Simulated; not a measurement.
# Mg2ZnS3 at 4 levels of theory: results, times and hardware

The system is a crystal of composition Mg2ZnS3. A run at the HSE06 level (6 atoms, 4×4×4 k mesh) needed 1.8 min, on 4 threads of an Intel Xeon at 2.6 GHz (Ice Lake). Every run below took under five minutes.

Cell: 6 atoms, space group Imm2, edges of 6.826 Å, angles of 146.5°, 60° and 131.8°, 21.62 Å³ per atom. Single points with forces, stress and bands on a path, computed with an electronic-structure code. Settings: no spin polarisation. Each run used 4 threads of an Intel Xeon at 2.6 GHz (Ice Lake).

| Method | Basis | k mesh | Gap (eV) | Pressure (GPa) | Largest force (eV/Å) | Wall time | Notes |
| --- | --- | --- | --- | --- | --- | --- | --- |
| PBE | PAW, 420 eV | 8×8×8 | 2.94 | 1.4 | 0.053 | 12 s | also fields on a grid |
| r²SCAN | PAW, 500 eV | 8×8×8 | 3.55 | 0.0 | 0.002 | 19 s | also fields on a grid |
| HSE06 | PAW, 420 eV | 4×4×4 | 4.07 | 0.5 | 0.108 | 1.8 min |  |
| PBE0 | PAW, 420 eV | 4×4×4 | 4.75 | 0.4 | 0.095 | 92 s |  |

No ratio to PBE is drawn for r²SCAN, HSE06 or PBE0, since the runs differ in settings.

Starting cell: 6 atoms, space group Imm2, edges of 6.876 Å, angles of 146.5°, 60° and 131.8°, 22.10 Å³ per atom. Relaxation of cell and atoms, run with an electronic-structure code. Settings: plane waves to 500 eV with PAW; an 8×8×8 k mesh; no spin polarisation. r²SCAN took 43 s on 4 threads of an Intel Xeon at 2.6 GHz (Ice Lake). Result: relaxed volume 21.62 Å³/atom, gap 3.55 eV.

The HSE06 run was launched with `dft run input.yaml --threads 4 --pin off --max-ram 5529MiB --backend cpu --events-out ev --progress --plain --runs-dir out`.

Each time is the wall time of a single run on a host shared with other jobs, which makes it rough. The times of the program are those of a development build of December 2026. Gaps are read on the k mesh, which can miss the band edges. Results belong to these settings; their convergence is not shown here.
